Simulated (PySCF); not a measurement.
# The cost of calculations on C5H9FN2

C5H9FN2 (SMILES CCN1CC(F)C=N1) has 17 atoms, and is taken here as neutral and with spin multiplicity 1. A TDDFT calculation at the PBE0/def2-SVPD level (235 basis functions) took 43 s in PySCF, on 1 thread of an Arm Neoverse V2. Every run below took under five minutes.

Neighbour distances include: C–F 1.39 Å, N–N 1.33 Å, C–N 1.27 to 1.47 Å, C–C 1.51 to 1.53 Å. TDDFT calculations with polarisability, run with PySCF 2.14.0 (with in-house routines). Settings: density fitting. Each one ran with 1 thread of an Arm Neoverse V2.
- KT3 (ANO-RCC-VDZP, 157 functions; 3 singlets and 2 triplets): 1.7 min; lowest singlet excitation 4.52 eV, HOMO–LUMO gap 3.94 eV
- PBE0 (def2-SVPD, 235 functions; 6 singlets and 2 triplets): 43 s; lowest singlet excitation 5.07 eV, HOMO–LUMO gap 5.92 eV
- mPW1PW91 (def2-SVPD, 235 functions; 1 singlet and 5 triplets; Tamm–Dancoff; continuum solvent, benzene): 37 s; lowest singlet excitation 5.22 eV, HOMO–LUMO gap 5.89 eV

No ratio to KT3/ANO-RCC-VDZP is drawn for PBE0/def2-SVPD or mPW1PW91/def2-SVPD, since the runs differ in settings.

Each time is the wall time of a single run on a host shared with other jobs, which makes it rough. The results hold for the settings shown, and need not be converged.
